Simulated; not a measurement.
AlSi2HF at 2 levels of theory: results, times and hardware

AlSi2HF (SMILES [F][AlH][Si]#[Si]) has 5 atoms, and is taken here as neutral and with spin multiplicity 2. A run at the r²SCAN-D4/def2-SVP level (73 basis functions) took 3.6 s, on 1 thread of an Intel Xeon 6975P-C (Granite Rapids).

Neighbour distances: Si–Si 2.17 Å, Al–Si 2.39 Å, Al–F 1.67 Å, Al–H 1.58 Å. Single points, run with an electronic-structure code. Settings: unrestricted. Each run used 1 thread of an Intel Xeon 6975P-C (Granite Rapids).

Method     Basis                    Energy (hartree)  Wall time  Notes
r²SCAN-D4  def2-SVP (73 functions)  −921.36310        3.6 s      no search from other starts
HF         STO-3G (33 functions)    −908.71191        0.80 s

No cost ratio is given, since the runs differ in settings. ⟨S²⟩ of the unrestricted determinant reaches 1.53, against 0.75 for a pure spin state.

The r²SCAN-D4/def2-SVP run was launched with:
    dft run input.yaml --threads 1 --pin off --max-ram 2610MiB --events-out events.jsonl --progress --plain --runs-dir runs

Each time is the wall time of a single run on a shared host, where other jobs can slow it. The times of the program are those of a development build of December 2026. Unless noted, its times include a search for a lower state from other starts. The results hold for the settings shown, and need not be converged.
